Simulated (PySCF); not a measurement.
# ZnBAsH4: results and run times by method

ZnBAsH4 (SMILES B[AsH][ZnH]) has 7 atoms, and is taken here as neutral and with spin multiplicity 1. A run at the B2PLYP/STO-3G level (45 basis functions) finished in 60 s in PySCF, on 1 thread of an Intel Xeon Platinum 8259CL (Cascade Lake). Every run below took under five minutes.

Neighbour distances include: Zn–As 2.36 Å, B–As 1.94 Å, As–H 1.52 Å, Zn–H 1.55 Å. Single points, run with PySCF 2.14.0. Each run used 1 thread of an Intel Xeon Platinum 8259CL (Cascade Lake).

| Method | Basis | Energy (hartree) | HOMO–LUMO gap (eV) | Dipole (D) | Wall time | Notes |
| --- | --- | --- | --- | --- | --- | --- |
| PBE | def2-SVP (97 functions) | −4041.28207 | 3.75 | 1.09 | 36 s | also forces |
| HF | def2-SVP (97 functions) | −4038.45012 | 10.90 | 1.37 | 17 s | also forces |
| B3LYP | 6-31G* (97 functions) | −4041.98464 | 5.12 | 0.96 | 50 s | Cartesian functions; also forces |
| PBE0 | def2-SVP (97 functions) | −4041.38831 | 5.63 | 1.13 | 40 s | also forces |
| B2PLYP | STO-3G (45 functions) | −3995.34175 | – | – | 60 s | 15 frozen orbitals |

On like hardware and at like settings, PBE0/def2-SVP took about 1.1 times as long as PBE/def2-SVP. No ratio to PBE/def2-SVP is drawn for B3LYP/6-31G* or B2PLYP/STO-3G, since the runs differ in settings.

The B2PLYP/STO-3G run was launched with `OMP_NUM_THREADS=1 python job.py`.

Each time is the wall time of a single run on a shared host, where other jobs can slow it. The results hold for the settings shown, and need not be converged.
